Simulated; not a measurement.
Timings for CH2FGe: r²SCAN, CCSD(T) and more

CH2FGe (SMILES F[CH]=[GeH-]) has 5 atoms, and is taken here with a charge of −1 and with spin multiplicity 1. A run at the CCSD(T)/def2-TZVPPD level (165 basis functions) finished in 41 s, on 2 threads of an Intel Xeon Platinum 8375C (Ice Lake). Every run below took under a minute.

Neighbour distances: Ge–C 1.84 Å, C–F 1.40 Å, Ge–H 1.62 Å, C–H 1.10 Å. Single points, computed with an electronic-structure code. Each run used 2 threads of an Intel Xeon Platinum 8375C (Ice Lake).

Method   Basis                        Energy (hartree)  Correlation energy (hartree)  HOMO–LUMO gap (eV)  Wall time  Notes
PBE0     def2-TZVPD (149 functions)   −2215.77586       –                             4.61                2.6 s      also forces
CCSD(T)  def2-TZVPPD (165 functions)  −2214.55342       −0.72489                      –                   41 s       11 frozen orbitals

No cost ratio is given, since the runs differ in settings.

Another geometry was used too. Neighbour distances: Ge–C 1.83 Å, C–F 1.45 Å, Ge–H 1.79 Å, C–H 1.09 Å. Single point, computed with an electronic-structure code. Settings: def2-SVPD (97 functions); no search from other starts. r²SCAN-D4 took 1.1 s on 2 threads of an Intel Xeon Platinum 8375C (Ice Lake). Result: energy −2215.68755 hartree, HOMO–LUMO gap 3.35 eV.

The highest filled level lies above zero in at least one run, where the extra charge is then held only by the finite basis.

The CCSD(T)/def2-TZVPPD run was launched with:
    dft run input.yaml --threads 2 --pin off --max-ram 4350MiB --events-out events.jsonl --progress --plain --runs-dir runs

Times are wall-clock times, each measured once on a host shared with other jobs, which makes it rough. The program was a development build of December 2026, and later builds may differ in speed. Unless noted, its times include a search for a lower state from other starts. Results belong to these settings; their convergence is not shown here.
